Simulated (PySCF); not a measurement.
# Timings for C4H10BNO2: LC-ωPBE and PBE0

C4H10BNO2 (SMILES CN(C)B1OCCO1) has 18 atoms, and is taken here as neutral and with spin multiplicity 1. An NMR calculation at the PBE0/pcSseg-1 level (186 basis functions) needed 48 s in PySCF, on 1 thread of an Arm Neoverse N1. Every run below took under a minute.

Neighbour distances include: C–O 1.41 Å, C–N 1.44 Å, B–O 1.39 Å, B–N 1.40 Å. NMR calculations with field gradients, computed with PySCF 2.14.0 (with in-house routines). Settings: pcSseg-1 (186 functions); density fitting. Hardware for each run: 1 thread of an Arm Neoverse N1.

| Method | Mean C shielding (ppm) | Mean H shielding (ppm) | HOMO–LUMO gap (eV) | Wall time | Notes |
| --- | --- | --- | --- | --- | --- |
| LC-ωPBE | 138.2 | 28.33 | 12.97 | 56 s | continuum solvent, chloroform |
| PBE0 | 132.5 | 28.27 | 7.93 | 48 s |  |

No ratio is drawn from the two times, since the runs differ in settings.

Times are wall-clock times, each measured once on a host shared with other jobs, which makes it rough. The results hold for the settings shown, and need not be converged.
